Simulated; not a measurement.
# CHNSe: results and run times by method

CHNSe has 4 atoms, and is taken here with a charge of −1 and with spin multiplicity 2. A run at the BCCD(T)/def2-TZVPP level (124 basis functions) needed 44 s, on 2 threads of an Arm Neoverse V2. Every run below took under a minute.

Neighbour distances: C–Se 1.71 Å, C–N 1.19 Å, N–H 1.00 Å. Single points, computed with an electronic-structure code. Settings: unrestricted. Each one ran with 2 threads of an Arm Neoverse V2.

| Method | Basis | Energy (hartree) | Correlation energy (hartree) | Wall time | Notes |
| --- | --- | --- | --- | --- | --- |
| LC-ωPBE | def2-SVPD (89 functions) | −2494.20021 | – | 3.6 s |  |
| BCCD(T) | def2-TZVPP (124 functions) | −2493.36364 | −0.65059 | 44 s | 11 frozen orbitals |

No cost ratio is given, since the runs differ in settings.

The BCCD(T)/def2-TZVPP run was launched with `dft run in.yaml --threads 2 --pin off --events-out ev --progress --plain --max-ram 4352MiB`.

Times are wall-clock times, each measured once on a host shared with other jobs, which makes it rough. The times of the program are those of a development build of December 2026. Unless noted, its times include a search for a lower state from other starts. The results hold for the settings shown, and need not be converged.
